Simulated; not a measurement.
# Ga9As9H28: results and run times by method

Ga9As9H28 has 46 atoms, and is taken here with a charge of +1 and with spin multiplicity 2. A run at the PBE0-D4/def2-TZVP level (1032 basis functions) finished in 29 s, on one NVIDIA H100 GPU and 11 threads of an AMD EPYC 7R13 (Zen 3). Every run below took under a minute.

Neighbour distances: Ga–As 2.41 to 2.57 Å, As–H 1.52 to 1.53 Å, Ga–H 1.57 to 1.60 Å. Single points, computed with an electronic-structure code. Settings: def2-TZVP (1032 functions); unrestricted; no search from other starts; density fitting. Hardware for each run: one NVIDIA H100 GPU and 11 threads of an AMD EPYC 7R13 (Zen 3).

| Method | Energy (hartree) | Wall time | Notes |
| --- | --- | --- | --- |
| BLYP-D4 | −37464.61969 | 16 s | started from an earlier run |
| PBE-D4 | −37457.89107 | 19 s | started from an earlier run |
| PBE0-D4 | −37458.85498 | 29 s |  |

No ratio to PBE-D4 is drawn for PBE0-D4, since the runs differ in settings.

The PBE0-D4 run was launched with `dft run in.yaml --threads 11 --pin off --events-out ev --progress --plain --max-ram 174080MiB --backend cuda --devices 0, --max-vram 75GiB`.

Times are wall-clock times, each measured once on a host shared with other jobs, which makes it rough. The program was a development build of December 2026, and later builds may differ in speed. Results belong to these settings; their convergence is not shown here.
